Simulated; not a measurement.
Sn2NH7: results and run times by method

Sn2NH7 (SMILES [SnH2-][NH2+][SnH3]) has 10 atoms, and is taken here as neutral and with spin multiplicity 1. A run at the r²SCAN-D4/def2-SVP level (101 basis functions) finished in 1.7 s, on 2 threads of an Arm Neoverse V2. Every run below took under ten seconds.

Neighbour distances: Sn–N 2.05 to 2.47 Å, Sn–H 1.64 to 1.80 Å, N–H 1.01 Å. Single points, run with an electronic-structure code. Each one ran with 2 threads of an Arm Neoverse V2.

Method     Basis                     Energy (hartree)  Wall time  Notes
r²SCAN-D4  def2-SVP (101 functions)  −487.58543        1.7 s      no search from other starts; core potential
HF         STO-3G (66 functions)     −11984.38044      0.76 s

No ratio is drawn from the two times, since the runs differ in settings.

The r²SCAN-D4/def2-SVP run was launched with:
    dft run input.yaml --threads 2 --pin off --max-ram 4350MiB --events-out events.jsonl --progress --plain --runs-dir runs

Each time is the wall time of a single run on a shared host, where other jobs can slow it. The times of the program are those of a development build of December 2026. Unless noted, its times include a search for a lower state from other starts. Results belong to these settings; their convergence is not shown here.
